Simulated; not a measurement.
# C2H5NSiZn: results and run times by method

C2H5NSiZn has 10 atoms, and is taken here with a charge of −1 and with spin multiplicity 2. A run at the B2GP-PLYP/pcseg-2 level (250 basis functions) needed 2.4 min, on 4 threads of an Arm Neoverse V1.

Neighbour distances include: Zn–Si 2.36 Å, Zn–C 1.92 Å, C–N 1.22 Å, C–C 1.30 Å. Single point, run with an electronic-structure code. Settings: def2-SVP (116 functions); unrestricted. BHLYP-D4 took 20 s on 4 threads of an Arm Neoverse V1. Result: energy −2202.19230 hartree.

Another geometry was used too. Neighbour distances: Zn–C 2.40 Å, C–N 1.53 Å, C–C 1.63 Å, N–H 1.27 Å. No bond of normal length joins its 6 pieces, which come within 1.36 Å. The geometry need not be a minimum. Single point with forces, computed with an electronic-structure code. Settings: pcseg-2 (250 functions); unrestricted; no search from other starts. B2GP-PLYP (13 frozen orbitals) took 2.4 min on 4 threads of an Arm Neoverse V1. Result: energy −2201.94495 hartree.

⟨S²⟩ of the unrestricted determinant reaches 1.45, against 0.75 for a pure spin state.

The B2GP-PLYP/pcseg-2 run was launched with `dft run in.yaml --threads 4 --pin off --events-out ev --progress --plain --max-ram 10444MiB`.

Times are wall-clock times, each measured once on a shared host, where other jobs can slow it. The times of the program are those of a development build of December 2026. Unless noted, its times include a search for a lower state from other starts. The results hold for the settings shown, and need not be converged.
